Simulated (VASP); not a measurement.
# Ti3C: results and run times by method

The system is a slab of composition Ti3C. A run at the r²SCAN level (4 atoms, 12×12×1 k mesh) finished in 18 min in VASP, with 1 MPI rank on an Intel Xeon Platinum 8488C (Sapphire Rapids).

Cell: 4 atoms, edges of 2.936, 2.936 and 23.636 Å, angles of 90°, 90° and 120°. Single point with forces, stress and fields on a grid, run with VASP 6.6.1. Settings: plane waves to 520 eV with PAW (C, Ti_sv); a 12×12×1 k mesh; no spin polarisation. r²SCAN took 18 min with 1 MPI rank on an Intel Xeon Platinum 8488C (Sapphire Rapids). Result: no gap, largest force 0.100 eV/Å.

The time of r²SCAN includes a first step with PBE, which took 3.9 min.

Another structure of this composition: 4 atoms, edges of 2.780, 2.780 and 19.776 Å, angles of 90°, 90° and 109.5°. Single point with forces and stress, computed with VASP 6.6.1. Settings: plane waves to 520 eV with PAW (C, Ti_sv); a 10×10×1 k mesh; no spin polarisation. PBEsol took 1.8 min with 1 MPI rank on an Intel Xeon 6975P-C (Granite Rapids). Result: no gap, largest force 0.193 eV/Å.

Each step of the r²SCAN run was launched with `mpirun -np 1 vasp_std > vasp.out`.

Times are wall-clock times, each measured once on a shared host, where other jobs can slow it. The results hold for the settings shown, and need not be converged.
